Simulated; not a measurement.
# C4H5N3Se: results and run times by method

C4H5N3Se (SMILES Cc1n[se]nc1C=N) has 13 atoms, and is taken here as neutral and with spin multiplicity 1. A run at the CCSD(T)/def2-SVP level (155 basis functions) took 66 s, on 4 threads of an Arm Neoverse V1. Every run below took under five minutes.

Neighbour distances include: N–Se 1.81 to 1.82 Å, C–N 1.27 to 1.31 Å, C–C 1.47 to 1.50 Å, N–H 1.03 Å. Single points, run with an electronic-structure code. Hardware for each run: 4 threads of an Arm Neoverse V1.
- PBE0 (def2-SVPD, 221 functions; also forces): 8.4 s; energy −2720.04856 hartree, HOMO–LUMO gap 5.10 eV, dipole 1.35 D
- MP2 (def2-TZVPP, 335 functions; 16 frozen orbitals): 15 s; energy −2719.15880 hartree, correlation energy −1.51689 hartree
- CCSD(T) (def2-SVP, 155 functions; 16 frozen orbitals): 66 s; energy −2718.31453 hartree, correlation energy −1.34162 hartree

No ratio to PBE0/def2-SVPD is drawn for MP2/def2-TZVPP or CCSD(T)/def2-SVP, since the runs differ in settings.

Another geometry was used too. Neighbour distances include: N–Se 1.75 to 1.77 Å, C–N 1.26 to 1.32 Å, C–C 1.44 to 1.48 Å, N–H 1.02 Å. Single point, computed with an electronic-structure code. Settings: def2-SVP (155 functions); no search from other starts. r²SCAN-D4 took 2.5 s on 4 threads of an Arm Neoverse V1. Result: energy −2720.49257 hartree.

The CCSD(T)/def2-SVP run was launched with `dft run input.yaml --threads 4 --pin off --max-ram 7830MiB --events-out events.jsonl --progress --plain --runs-dir runs`.

Each time is the wall time of a single run on a host shared with other jobs, which makes it rough. The times of the program are those of a development build of December 2026. Unless noted, its times include a search for a lower state from other starts. Results belong to these settings; their convergence is not shown here.
